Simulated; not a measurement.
# The cost of calculations on AlSiNH8O2

AlSiNH8O2 has 13 atoms, and is taken here as neutral and with spin multiplicity 1. A geometry optimisation at the BHLYP-D4/def2-SVP level (118 basis functions) needed 26 s, on 4 threads of an Arm Neoverse V2.

Neighbour distances at the start include: Al–O 1.69 Å, Al–N 1.85 Å, Si–H 1.47 to 1.48 Å, O–H 0.95 Å. No bond of normal length joins AlNH4O2 and SiH4, which come within 2.28 Å. Geometry optimisation, computed with an electronic-structure code. Settings: def2-SVP (118 functions). BHLYP-D4 took 26 s on 4 threads of an Arm Neoverse V2. Result: energy −741.63907 hartree, dipole 1.74 D.

Neighbour distances at the start include: Al–O 1.72 to 1.76 Å, Al–N 1.78 Å, Si–H 1.48 to 1.51 Å, O–H 0.97 Å. No bond of normal length joins AlNH4O2 and SiH4, which come within 2.22 Å. Geometry optimisation, run with an electronic-structure code. Settings: def2-SVP (118 functions). PBE took 20 s on 4 threads of an Arm Neoverse V1. Result: energy −741.19873 hartree, dipole 1.86 D.

The BHLYP-D4 run was launched with `dft run input.yaml --threads 4 --pin off --max-ram 5120MiB --backend cpu --events-out ev --progress --plain --runs-dir out`.

Times are wall-clock times, each measured once on a host shared with other jobs, which makes it rough. The program was a development build of December 2026, and later builds may differ in speed. Unless noted, its times include a search for a lower state from other starts. The results hold for the settings shown, and need not be converged.
